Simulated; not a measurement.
# C2H2FSi at 2 levels of theory: results, times and hardware

C2H2FSi has 6 atoms, and is taken here with a charge of +1 and with spin multiplicity 1. A geometry optimisation at the PBE0-D4/def2-TZVP level (142 basis functions) took 56 s, on 2 threads of an Arm Neoverse V2.

Neighbour distances at the start: Si–C 1.79 to 1.80 Å, C–F 1.24 Å, C–H 1.10 to 1.11 Å. Geometry optimisation, computed with an electronic-structure code. Settings: def2-TZVP (142 functions). PBE0-D4 took 56 s on 2 threads of an Arm Neoverse V2. Result: energy −466.13326 hartree.

Neighbour distances at the start: Si–C 1.28 to 1.87 Å, C–F 1.35 Å, C–H 1.09 to 1.10 Å. Geometry optimisation, run with an electronic-structure code. Settings: def2-SVP (70 functions). PBE-D4 took 15 s on 2 threads of an Arm Neoverse V2. Result: energy −465.70640 hartree.

The PBE0-D4/def2-TZVP run was launched with `dft run in.yaml --threads 2 --pin off --events-out ev --progress --plain --max-ram 4352MiB`.

Each time is the wall time of a single run on a shared host, where other jobs can slow it. The times of the program are those of a development build of December 2026. Unless noted, its times include a search for a lower state from other starts. The results hold for the settings shown, and need not be converged.
